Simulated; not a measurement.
# The cost of calculations on C2H3BSi

C2H3BSi has 7 atoms, and is taken here as neutral and with spin multiplicity 1. A run at the r²SCAN-D4/def2-SVP level (75 basis functions) needed 1.5 s, on 1 thread of an AMD EPYC 7R43 (Zen 3). Every run below took under ten seconds.

Neighbour distances: Si–C 1.75 Å, B–Si 1.84 Å, B–C 1.33 Å, C–H 1.06 to 1.08 Å. Single points, computed with an electronic-structure code. Hardware for each run: 1 thread of an AMD EPYC 7R43 (Zen 3).
- r²SCAN-D4 (def2-SVP, 75 functions; no search from other starts): 1.5 s; energy −391.89983 hartree
- HF (STO-3G, 27 functions): 0.16 s; energy −386.21091 hartree

No ratio is drawn from the two times, since the runs differ in settings.

The r²SCAN-D4/def2-SVP run was launched with `dft run input.yaml --threads 1 --pin off --max-ram 2610MiB --events-out events.jsonl --progress --plain --runs-dir runs`.

Each time is the wall time of a single run on a shared host, where other jobs can slow it. The times of the program are those of a development build of December 2026. Unless noted, its times include a search for a lower state from other starts. Results belong to these settings; their convergence is not shown here.
